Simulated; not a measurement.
# What PBE0 and CCSD(T) cost for CH7B2Si

CH7B2Si has 11 atoms, and is taken here with a charge of +1 and with spin multiplicity 1. A run at the CCSD(T)/def2-SVP level (95 basis functions) took 2.2 s, on 2 threads of an Intel Xeon 6975P-C (Granite Rapids). Every run below took under ten seconds.

Neighbour distances include: Si–C 1.83 Å, B–Si 2.14 Å, B–C 1.46 to 1.64 Å, B–B 1.80 Å. Single points, computed with an electronic-structure code. Hardware for each run: 2 threads of an Intel Xeon 6975P-C (Granite Rapids).

| Method | Basis | Energy (hartree) | Correlation energy (hartree) | HOMO–LUMO gap (eV) | Wall time | Notes |
| --- | --- | --- | --- | --- | --- | --- |
| PBE0 | def2-TZVPD (217 functions) | −380.97993 | – | 6.75 | 3.6 s | also forces |
| MP2 | def2-TZVPP (233 functions) | −380.47218 | −0.49609 | – | 2.4 s | 8 frozen orbitals |
| CCSD(T) | def2-SVP (95 functions) | −380.25495 | −0.48017 | – | 2.2 s | 8 frozen orbitals |

No ratio to PBE0/def2-TZVPD is drawn for MP2/def2-TZVPP or CCSD(T)/def2-SVP, since the runs differ in settings.

The CCSD(T)/def2-SVP run was launched with `dft run input.yaml --threads 2 --pin off --max-ram 4350MiB --events-out events.jsonl --progress --plain --runs-dir runs`.

Each time is the wall time of a single run on a host shared with other jobs, which makes it rough. The program was a development build of December 2026, and later builds may differ in speed. Unless noted, its times include a search for a lower state from other starts. The results hold for the settings shown, and need not be converged.
